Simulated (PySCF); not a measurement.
# What M06-L and M06-2X cost for C4H7OP

C4H7OP (SMILES CC#CP(C)O) has 13 atoms, and is taken here as neutral and with spin multiplicity 1. A run at the M06-2X/def2-TZVP level (234 basis functions) needed 23 s in PySCF, on 1 thread of an Arm Neoverse V2.

Neighbour distances include: P–O 1.67 Å, C–P 1.78 to 1.84 Å, C–C 1.22 to 1.45 Å, O–H 0.96 Å. Single points, run with PySCF 2.14.0 (with in-house routines). Settings: density fitting. Hardware for each run: 1 thread of an Arm Neoverse V2.
- M06-L (6-311+G**, 182 functions): 13 s; energy −573.20458 hartree, HOMO–LUMO gap 4.59 eV, dipole 1.18 D
- M06-2X (def2-TZVP, 234 functions): 23 s; energy −573.15979 hartree, HOMO–LUMO gap 8.06 eV, dipole 1.14 D
- ωB97X-D3(BJ) (ma-def2-SVP, 147 functions): 6.6 s; energy −573.01316 hartree, HOMO–LUMO gap 10.09 eV, dipole 1.32 D

No ratio to M06-L/6-311+G** is drawn for M06-2X/def2-TZVP or ωB97X-D3(BJ)/ma-def2-SVP, since the runs differ in settings.

Each time is the wall time of a single run on a host shared with other jobs, which makes it rough. Results belong to these settings; their convergence is not shown here.
